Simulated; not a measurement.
# Timings for AlGeH5O: HF and r²SCAN

AlGeH5O has 8 atoms, and is taken here as neutral and with spin multiplicity 1. A run at the r²SCAN-D4/def2-SVP level (89 basis functions) took 1.9 s, on 2 threads of an Arm Neoverse V1. Every run below took under ten seconds.

Neighbour distances: Al–Ge 2.83 Å, Ge–O 1.71 Å, Al–H 1.55 to 1.70 Å, O–H 0.96 Å. Single points, run with an electronic-structure code. Each one ran with 2 threads of an Arm Neoverse V1.

| Method | Basis | Energy (hartree) | Wall time | Notes |
| --- | --- | --- | --- | --- |
| r²SCAN-D4 | def2-SVP (89 functions) | −2397.17249 | 1.9 s | no search from other starts |
| HF | STO-3G (37 functions) | −2367.41640 | 0.18 s |  |

No cost ratio is given, since the runs differ in settings.

The r²SCAN-D4/def2-SVP run was launched with `dft run input.yaml --threads 2 --pin off --max-ram 4350MiB --events-out events.jsonl --progress --plain --runs-dir runs`.

Times are wall-clock times, each measured once on a shared host, where other jobs can slow it. The times of the program are those of a development build of December 2026. Unless noted, its times include a search for a lower state from other starts. The results hold for the settings shown, and need not be converged.
